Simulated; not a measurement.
# The cost of calculations on CH2AlKSi

CH2AlKSi (SMILES [K][Si]1=[CH][AlH]1) has 6 atoms, and is taken here as neutral and with spin multiplicity 1. A run at the r²SCAN-D4/def2-SVP level (84 basis functions) needed 1.1 s, on 2 threads of an Intel Xeon Platinum 8581C (Emerald Rapids). Every run below took under ten seconds.

Neighbour distances include: K–Si 3.14 Å, Al–Si 2.39 Å, Si–C 1.85 Å, Al–C 1.93 Å. Single points, run with an electronic-structure code. Each run used 2 threads of an Intel Xeon Platinum 8581C (Emerald Rapids).
- r²SCAN-D4 (def2-SVP, 84 functions; no search from other starts): 1.1 s; energy −1170.69889 hartree
- HF (STO-3G, 38 functions): 0.12 s; energy −1156.05778 hartree

No ratio is drawn from the two times, since the runs differ in settings.

The r²SCAN-D4/def2-SVP run was launched with `dft run input.yaml --threads 2 --pin off --max-ram 4350MiB --events-out events.jsonl --progress --plain --runs-dir runs`.

Each time is the wall time of a single run on a host shared with other jobs, which makes it rough. The times of the program are those of a development build of December 2026. Unless noted, its times include a search for a lower state from other starts. Results belong to these settings; their convergence is not shown here.
